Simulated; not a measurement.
# Timings for C5H7NSi: r²SCAN, CCSD(T) and more

C5H7NSi (SMILES C=CC=C([SiH3])C#N) has 14 atoms, and is taken here as neutral and with spin multiplicity 1. A run at the CCSD(T)/def2-SVP level (137 basis functions) took 23 s, on 2 threads of an Intel Xeon Platinum 8488C (Sapphire Rapids). Every run below took under a minute.

Neighbour distances include: Si–C 1.89 Å, C–N 1.16 Å, C–C 1.35 to 1.45 Å, Si–H 1.49 Å. Single points, computed with an electronic-structure code. Hardware for each run: 2 threads of an Intel Xeon Platinum 8488C (Sapphire Rapids).

| Method | Basis | Energy (hartree) | Correlation energy (hartree) | Wall time | Notes |
| --- | --- | --- | --- | --- | --- |
| MP2 | def2-TZVPP (326 functions) | −537.95172 | −1.09674 | 14 s | 11 frozen orbitals |
| CCSD(T) | def2-SVP (137 functions) | −537.47607 | −1.00158 | 23 s | 11 frozen orbitals |

No cost ratio is given, since the runs differ in settings.

Another geometry was used too. Neighbour distances include: Si–C 1.90 Å, C–N 1.15 Å, C–C 1.33 to 1.44 Å, Si–H 1.46 Å. Single point, computed with an electronic-structure code. Settings: def2-SVP (137 functions); no search from other starts. r²SCAN-D4 took 2.2 s on 2 threads of an Intel Xeon Platinum 8488C (Sapphire Rapids). Result: energy −538.47435 hartree, HOMO–LUMO gap 3.64 eV.

The CCSD(T)/def2-SVP run was launched with `dft run input.yaml --threads 2 --pin off --max-ram 5220MiB --events-out events.jsonl --progress --plain --runs-dir runs`.

Each time is the wall time of a single run on a host shared with other jobs, which makes it rough. The program was a development build of December 2026, and later builds may differ in speed. Unless noted, its times include a search for a lower state from other starts. The results hold for the settings shown, and need not be converged.
